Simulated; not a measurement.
Timings for C2F2S: PBE0 and CCSD(T)

C2F2S (SMILES FC(F)=C=S) has 5 atoms, and is taken here as neutral and with spin multiplicity 3, which need not be its ground state. A run at the CCSD(T)/def2-TZVP level (161 basis functions) needed 3.3 min, on 2 threads of an Arm Neoverse V1.

Neighbour distances: C–S 1.61 Å, C–F 1.31 to 1.32 Å, C–C 1.35 Å. Single points, computed with an electronic-structure code. Settings: unrestricted. Each one ran with 2 threads of an Arm Neoverse V1.

Method   Basis                       Energy (hartree)  Correlation energy (hartree)  Dipole (D)  Wall time  Notes
PBE0     def2-TZVPD (200 functions)  −673.69184        –                             0.51        8.4 s      also forces
CCSD(T)  def2-TZVP (161 functions)   −673.15684        −0.98621                      –           3.3 min    9 frozen orbitals

No ratio is drawn from the two times, since the runs differ in settings.

The CCSD(T)/def2-TZVP run was launched with:
    dft run input.yaml --threads 2 --pin off --max-ram 4350MiB --events-out events.jsonl --progress --plain --runs-dir runs

Each time is the wall time of a single run on a shared host, where other jobs can slow it. The times of the program are those of a development build of December 2026. Unless noted, its times include a search for a lower state from other starts. Results belong to these settings; their convergence is not shown here.
